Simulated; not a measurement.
# How long does B97M-V take for C2H7AlSi?

C2H7AlSi (SMILES C[SiH]1[CH2][AlH]1) has 11 atoms, and is taken here as neutral and with spin multiplicity 3, which need not be its ground state. A run at the B97M-V/x2c-TZVPPall level (244 basis functions) needed 9.5 s, on 2 threads of an AMD EPYC 9B14. Every run below took under a minute.

Neighbour distances include: Al–Si 2.33 Å, Si–C 1.87 to 1.91 Å, Al–C 1.96 Å, Si–H 1.49 Å. Single points, computed with an electronic-structure code. Settings: unrestricted. Each run used 2 threads of an AMD EPYC 9B14.

| Method | Basis | Energy (hartree) | Wall time | Notes |
| --- | --- | --- | --- | --- |
| B97M-V | x2c-TZVPPall (244 functions) | −613.20543 | 9.5 s | no search from other starts |
| ωB97 | STO-3G (35 functions) | −604.85250 | 14 s | density fitting |

No cost ratio is given, since the runs differ in settings.

The B97M-V/x2c-TZVPPall run was launched with `dft run in.yaml --threads 2 --pin off --events-out ev --progress --plain --max-ram 4352MiB`.

Each time is the wall time of a single run on a host shared with other jobs, which makes it rough. The times of the program are those of a development build of December 2026. Unless noted, its times include a search for a lower state from other starts. Results belong to these settings; their convergence is not shown here.
